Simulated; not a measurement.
# ZrSe2: results and run times by method

ZrSe2 has 3 atoms, and is taken here as neutral and with spin multiplicity 5, which need not be its ground state. A run at the RPA@PBE/def2-TZVP level (136 basis functions) took 13 s, on 4 threads of an Intel Xeon Platinum 8259CL (Cascade Lake), building on an earlier run. Every run below took under five minutes.

Neighbour distances: Zr–Se 2.55 Å. Single points, computed with an electronic-structure code. Settings: def2-TZVP (136 functions); unrestricted; no search from other starts; core potential; started from an earlier run. Hardware for each run: 4 threads of an Intel Xeon Platinum 8259CL (Cascade Lake).

| Method | Energy (hartree) | Correlation energy (hartree) | Wall time | Notes |
| --- | --- | --- | --- | --- |
| PBE-D4 | −4849.41182 | – | 7.5 s |  |
| revPBE-D4 | −4849.76695 | – | 7.0 s |  |
| B97M-V | −4849.24549 | – | 26 s |  |
| r²SCAN-D4 | −4850.11888 | – | 14 s |  |
| HF | −4846.25894 | – | 7.5 s |  |
| PBE0-D4 | −4849.53980 | – | 8.5 s |  |
| r²SCAN0-D4 | −4850.07228 | – | 19 s |  |
| ωB97M-V | −4849.76110 | – | 2.0 min |  |
| RPA@PBE | −4847.32137 | −1.20994 | 13 s | 18 frozen orbitals |

No ratio to PBE-D4 is drawn for the higher levels, because of a start from an earlier run.

The RPA@PBE run was launched with `dft run in.yaml --threads 4 --pin off --events-out ev --progress --plain --max-ram 3916MiB`.

Each time is the wall time of a single run on a shared host, where other jobs can slow it. The program was a development build of December 2026, and later builds may differ in speed. Results belong to these settings; their convergence is not shown here.
